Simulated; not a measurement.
# The cost of calculations on CH5NaSi

CH5NaSi (SMILES C[SiH+][NaH-]) has 8 atoms, and is taken here as neutral and with spin multiplicity 1. A run at the r²SCAN-D4/def2-SVP level (72 basis functions) finished in 2.5 s, on 1 thread of an Arm Neoverse V2. Every run below took under ten seconds.

Neighbour distances include: Na–Si 2.82 Å, Si–C 1.90 Å, Si–H 1.49 Å, Na–H 1.60 Å. Single points, computed with an electronic-structure code. Hardware for each run: 1 thread of an Arm Neoverse V2.
- r²SCAN-D4 (def2-SVP, 72 functions; no search from other starts): 2.5 s; energy −492.49910 hartree
- HF (STO-3G, 28 functions): 0.12 s; energy −485.58779 hartree

No ratio is drawn from the two times, since the runs differ in settings.

The r²SCAN-D4/def2-SVP run was launched with `dft run input.yaml --threads 1 --pin off --max-ram 2610MiB --events-out events.jsonl --progress --plain --runs-dir runs`.

Times are wall-clock times, each measured once on a shared host, where other jobs can slow it. The times of the program are those of a development build of December 2026. Unless noted, its times include a search for a lower state from other starts. The results hold for the settings shown, and need not be converged.
